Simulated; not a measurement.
# Timings for ZnO: PBEsol, HSE06 and more

The system is a periodic cell of composition ZnO. A run at the HSE06 level (288 atoms, 1×1×1 shifted k mesh) needed 21 min, on one NVIDIA GB300 GPU and 8 threads of an Arm Neoverse V2.

Cell: 288 atoms, space group P6_3mc, edges of 12.920, 16.783 and 15.644 Å, angles of 90°, 11.78 Å³ per atom. Single points with forces, populations and analysis of states, run with an electronic-structure code. Settings: a 1×1×1 shifted k mesh; no spin polarisation; symmetry off. Hardware for each run: one NVIDIA GB300 GPU and 8 threads of an Arm Neoverse V2.
- PBEsol (plane waves to 420 eV with PAW; also stress): 52 s; gap 1.33 eV, largest force 0.001 eV/Å
- r²SCAN (plane waves to 500 eV with PAW): 56 s; gap 1.79 eV, largest force 0.005 eV/Å
- HSE06 (plane waves to 420 eV with PAW): 21 min; gap 3.04 eV, largest force 0.014 eV/Å

No ratio to PBEsol is drawn for r²SCAN or HSE06, since the runs differ in settings. From PBEsol to HSE06 the gap goes from 1.33 to 3.04 eV.

The HSE06 run was launched with `dft run in.yaml --threads 8 --pin off --max-ram 118750MiB --runs-dir r --events-out ev --progress --plain --backend cuda --devices 0,`.

Times are wall-clock times, each measured once on a host shared with other jobs, which makes it rough. Other jobs may have used the GPU too. The times of the program are those of a development build of December 2026. Gaps are read on the k mesh, which can miss the band edges. The results hold for the settings shown, and need not be converged.
